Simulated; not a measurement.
# How long does PBE0-DH take for CdSi2N2H8?

CdSi2N2H8 has 13 atoms, and is taken here with a charge of −1 and with spin multiplicity 2. A run at the PBE0-DH/def2-mTZVP level (139 basis functions) finished in 27 s, on 8 threads of an Intel Xeon at 2.5 GHz. Every run below took under a minute.

Neighbour distances: Cd–N 2.00 to 2.02 Å, Si–N 1.74 Å, Si–H 1.50 Å, N–H 1.02 Å. Single point, run with an electronic-structure code. Settings: def2-SVPD (186 functions); unrestricted; no search from other starts; core potential. PBE0 took 7.8 s on 2 threads of an Arm Neoverse V2. Result: energy −860.40478 hartree.

Another geometry was used too. Neighbour distances: Cd–N 2.00 to 2.02 Å, Si–N 1.72 Å, Si–H 1.49 Å, N–H 1.01 Å. Single point, run with an electronic-structure code. Settings: def2-mTZVP (139 functions); unrestricted; core potential. PBE0-DH (12 frozen orbitals) took 27 s on 8 threads of an Intel Xeon at 2.5 GHz. Result: energy −860.58311 hartree.

The PBE0-DH/def2-mTZVP run was launched with `dft run in.yaml --threads 8 --pin off --events-out ev --progress --plain --max-ram 20889MiB`.

Times are wall-clock times, each measured once on a shared host, where other jobs can slow it. The times of the program are those of a development build of December 2026. Unless noted, its times include a search for a lower state from other starts. Results belong to these settings; their convergence is not shown here.
